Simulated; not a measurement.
# The cost of calculations on C2H6B

C2H6B has 9 atoms, and is taken here with a charge of +1 and with spin multiplicity 1. A run at the CCSD(T)/def2-TZVPP level (177 basis functions) took 22 s, on 2 threads of an Arm Neoverse V2. Every run below took under a minute.

Neighbour distances: C–C 1.37 Å, B–C 1.77 Å, C–H 1.09 Å, B–H 1.19 Å. Single points, run with an electronic-structure code. Settings: def2-TZVPP (177 functions). Hardware for each run: 2 threads of an Arm Neoverse V2.

| Method | Energy (hartree) | Correlation energy (hartree) | HOMO–LUMO gap (eV) | Wall time | Notes |
| --- | --- | --- | --- | --- | --- |
| PBE-D4 | −104.19234 | – | – | 1.4 s |  |
| r²SCAN-D4 | −104.28057 | – | – | 2.8 s |  |
| B3LYP-D4 | −104.36686 | – | – | 1.9 s |  |
| PBE0-D4 | −104.21406 | – | 8.16 | 1.9 s |  |
| ωB97M-V | −104.28278 | – | – | 6.0 s |  |
| CCSD(T) | −104.09761 | −0.47750 | – | 22 s | 3 frozen orbitals |

On like hardware and at like settings, r²SCAN-D4 took about 2.1 times as long as PBE-D4, ωB97M-V about 4.5 times and CCSD(T) about 16 times.

The CCSD(T) run was launched with `dft run in.yaml --threads 2 --pin off --events-out ev --progress --plain --max-ram 4352MiB`.

Times are wall-clock times, each measured once on a shared host, where other jobs can slow it. The program was a development build of December 2026, and later builds may differ in speed. Unless noted, its times include a search for a lower state from other starts. Results belong to these settings; their convergence is not shown here.
